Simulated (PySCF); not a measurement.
Timings for C3H10AsB: B97-D and PBE0

C3H10AsB (SMILES B[AsH]CCC) has 15 atoms, and is taken here as neutral and with spin multiplicity 1. A TDDFT calculation at the PBE0/def2-SVPD level (198 basis functions) took 25 s in PySCF, on 1 thread of an Arm Neoverse V1. Every run below took under a minute.

Neighbour distances include: C–As 2.00 Å, B–As 1.97 Å, C–C 1.52 Å, As–H 1.51 Å. TDDFT calculations with polarisability, run with PySCF 2.14.0 (with in-house routines). Settings: density fitting. Hardware for each run: 1 thread of an Arm Neoverse V1.

Method  Basis                      Lowest singlet excitation (eV)  HOMO–LUMO gap (eV)  Wall time  Notes
B97-D   STO-3G (48 functions)      5.01                            4.10                6.3 s      3 singlets and 2 triplets
PBE0    def2-SVPD (198 functions)  4.13                            5.16                25 s       6 singlets and 2 triplets

No ratio is drawn from the two times, since the runs differ in settings.

Times are wall-clock times, each measured once on a host shared with other jobs, which makes it rough. Results belong to these settings; their convergence is not shown here.
